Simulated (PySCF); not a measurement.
# How long does ωB97X take for C3H5O?

C3H5O (SMILES C=CO[CH2-]) has 9 atoms, and is taken here with a charge of −1 and with spin multiplicity 1. A run at the ωB97X-D3(BJ)/ma-def2-TZVP level (170 basis functions) took 5.4 s in PySCF, on 1 thread of an Arm Neoverse V1.

Neighbour distances: C–O 1.31 to 1.49 Å, C–C 1.35 Å, C–H 1.09 to 1.12 Å. Single points, run with PySCF 2.14.0 (with in-house routines). Settings: density fitting. Hardware for each run: 1 thread of an Arm Neoverse V1.

| Method | Basis | Energy (hartree) | HOMO–LUMO gap (eV) | Wall time | Notes |
| --- | --- | --- | --- | --- | --- |
| BLYP-D3(BJ) | ma-def2-TZVP (170 functions) | −192.47992 | 1.01 | 17 s |  |
| LC-ωPBE | 6-31G (46 functions) | −192.29140 | 9.86 | 1.9 s | continuum solvent, toluene |
| ωB97X-D3(BJ) | ma-def2-TZVP (170 functions) | −192.70120 | 8.36 | 5.4 s | continuum solvent, acetonitrile |

No ratio to BLYP-D3(BJ)/ma-def2-TZVP is drawn for LC-ωPBE/6-31G or ωB97X-D3(BJ)/ma-def2-TZVP, since the runs differ in settings. The highest filled level lies above zero in at least one run, where the extra charge is then held only by the finite basis.

Times are wall-clock times, each measured once on a shared host, where other jobs can slow it. Results belong to these settings; their convergence is not shown here.
